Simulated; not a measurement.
# How long does CCSD(T) take for CH6O2Si?

CH6O2Si (SMILES OCO[SiH3]) has 10 atoms, and is taken here as neutral and with spin multiplicity 1. A run at the CCSD(T)/def2-TZVPP level (219 basis functions) took 2.1 min, on 2 threads of an Arm Neoverse V1. Every run below took under five minutes.

Neighbour distances include: Si–O 1.65 Å, C–O 1.38 to 1.41 Å, Si–H 1.48 to 1.49 Å, O–H 0.96 Å. Single points, run with an electronic-structure code. Each run used 2 threads of an Arm Neoverse V1.

| Method | Basis | Energy (hartree) | Correlation energy (hartree) | HOMO–LUMO gap (eV) | Dipole (D) | Wall time | Notes |
| --- | --- | --- | --- | --- | --- | --- | --- |
| LDA | def2-TZVPP (219 functions) | −479.13241 | – | 5.84 | – | 1.4 s |  |
| revPBE-D4 | def2-TZVPP (219 functions) | −481.65945 | – | 6.08 | – | 2.5 s |  |
| B97M-V | def2-TZVPP (219 functions) | −481.64463 | – | 6.67 | – | 12 s |  |
| r²SCAN-D4 | def2-TZVPP (219 functions) | −481.64158 | – | 6.80 | 1.35 | 6.0 s | also forces |
| HSE06-D4 | def2-TZVPP (219 functions) | −481.42113 | – | 7.64 | – | 3.6 s |  |
| PBE0-D4 | def2-TZVPP (219 functions) | −481.43744 | – | 8.42 | – | 3.5 s |  |
| ωB97X-V | def2-TZVPP (219 functions) | −481.66002 | – | 12.90 | – | 10 s |  |
| B2PLYP | def2-TZVPP (219 functions) | −481.51209 | – | – | – | 6.5 s | 8 frozen orbitals |
| MP2 | def2-QZVPP (421 functions) | −480.99495 | −0.83467 | – | – | 26 s | 8 frozen orbitals |
| RPA@PBE | def2-TZVPP (219 functions) | −481.35833 | −1.27050 | – | – | 6.5 s | 8 frozen orbitals |
| CCSD(T) | def2-TZVPP (219 functions) | −480.97942 | −0.83786 | – | – | 2.1 min | 8 frozen orbitals |

On like hardware and at like settings, B2PLYP/def2-TZVPP took about 4.5 times as long as LDA/def2-TZVPP, RPA@PBE/def2-TZVPP about 4.5 times and CCSD(T)/def2-TZVPP about 86 times. No ratio to LDA/def2-TZVPP is drawn for r²SCAN-D4/def2-TZVPP or MP2/def2-QZVPP, since the runs differ in settings.

The CCSD(T)/def2-TZVPP run was launched with `dft run in.yaml --threads 2 --pin off --events-out ev --progress --plain --max-ram 4352MiB`.

Times are wall-clock times, each measured once on a host shared with other jobs, which makes it rough. The times of the program are those of a development build of December 2026. Unless noted, its times include a search for a lower state from other starts. Results belong to these settings; their convergence is not shown here.
